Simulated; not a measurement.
# C6H17GeN at 4 levels of theory: results, times and hardware

C6H17GeN has 25 atoms, and is taken here with a charge of +1 and with spin multiplicity 2. A run at the PBE0-D4/def2-TZVP level (367 basis functions) finished in 45 s, on 4 threads of an Arm Neoverse V1. Every run below took under a minute.

Neighbour distances include: Ge–N 1.87 Å, Ge–C 1.97 to 1.98 Å, C–N 1.46 Å, C–C 1.53 to 1.54 Å. Single points, run with an electronic-structure code. Settings: unrestricted; no search from other starts. Hardware for each run: 4 threads of an Arm Neoverse V1.

| Method | Basis | Energy (hartree) | Wall time | Notes |
| --- | --- | --- | --- | --- |
| PBE-D4 | def2-TZVP (367 functions) | −2369.77256 | 14 s | started from an earlier run |
| HSE06 | def2-SVPD (314 functions) | −2386.51544 | 27 s | scalar-relativistic |
| PBE0-D4 | def2-TZVP (367 functions) | −2369.87101 | 45 s |  |
| ωB97M-V | def2-TZVP (367 functions) | −2370.18106 | 57 s | started from an earlier run |

No ratio to PBE-D4/def2-TZVP is drawn for HSE06/def2-SVPD, PBE0-D4/def2-TZVP or ωB97M-V/def2-TZVP, because of different settings or a start from an earlier run.

The PBE0-D4/def2-TZVP run was launched with `dft run in.yaml --threads 4 --pin off --events-out ev --progress --plain --max-ram 6963MiB`.

Each time is the wall time of a single run on a shared host, where other jobs can slow it. The program was a development build of December 2026, and later builds may differ in speed. Results belong to these settings; their convergence is not shown here.
